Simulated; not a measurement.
# The cost of calculations on C3H3Li

C3H3Li has 7 atoms, and is taken here as neutral and with spin multiplicity 1. A run at the CCSD(T)/def2-TZVPP level (154 basis functions) finished in 20 s, on 2 threads of an Arm Neoverse V2.

Neighbour distances: C–C 1.29 to 1.33 Å, Li–C 1.96 to 2.23 Å, C–H 1.09 Å, H–H 0.75 Å. No bond of normal length joins C3HLi and H2, which come within 1.99 Å. Single points, computed with an electronic-structure code. Settings: def2-TZVPP (154 functions). Hardware for each run: 2 threads of an Arm Neoverse V2.
- PBE-D4: 1.2 s; energy −123.31451 hartree
- r²SCAN-D4: 2.9 s; energy −123.41387 hartree
- B3LYP-D4: 1.6 s; energy −123.51677 hartree
- PBE0-D4: 1.6 s; energy −123.32184 hartree, HOMO–LUMO gap 3.28 eV
- ωB97M-V: 6.0 s; energy −123.43374 hartree
- CCSD(T) (3 frozen orbitals): 20 s; energy −123.21718 hartree, correlation energy −0.55991 hartree

With matching settings and hardware, r²SCAN-D4 took about 2.3 times as long as PBE-D4, ωB97M-V about 4.8 times and CCSD(T) about 16 times.

The CCSD(T) run was launched with `dft run in.yaml --threads 2 --pin off --events-out ev --progress --plain --max-ram 4352MiB`.

Times are wall-clock times, each measured once on a host shared with other jobs, which makes it rough. The times of the program are those of a development build of December 2026. Unless noted, its times include a search for a lower state from other starts. Results belong to these settings; their convergence is not shown here.
